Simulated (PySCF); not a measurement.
# How long does ωB97X take for HoB3NH15?

HoB3NH15 has 20 atoms, and is taken here as neutral and with spin multiplicity 1. A run at the ωB97X level (164 basis functions) took 12 s in PySCF, on 4 threads of an Intel Xeon 6975P-C (Granite Rapids), building on an earlier run. Every run below took under a minute.

Neighbour distances include: Ho–N 2.47 Å, Ho–B 2.45 Å, Ho–H 2.24 to 2.30 Å, N–H 1.02 Å. Single points with forces, run with PySCF 2.14.0. Settings: Ho lcecp-1-SVP with ECP56, B def2-SVP, H def2-SVP, N def2-SVP (164 functions); density fitting; 10 f electrons in the core, outside the multiplicity; started from an earlier run. Each run used 4 threads of an Intel Xeon 6975P-C (Granite Rapids).

| Method | Energy (hartree) | HOMO–LUMO gap (eV) | Dipole (D) | Wall time |
| --- | --- | --- | --- | --- |
| r²SCAN | −175.90119 | 6.67 | 5.71 | 15 s |
| ωB97X | −175.95244 | 12.18 | 5.74 | 12 s |

No ratio is drawn from the two times, because of a start from an earlier run.

The ωB97X run was launched with `OMP_NUM_THREADS=4 python run.py`.

Times are wall-clock times, each measured once on a host shared with other jobs, which makes it rough. Results belong to these settings; their convergence is not shown here.
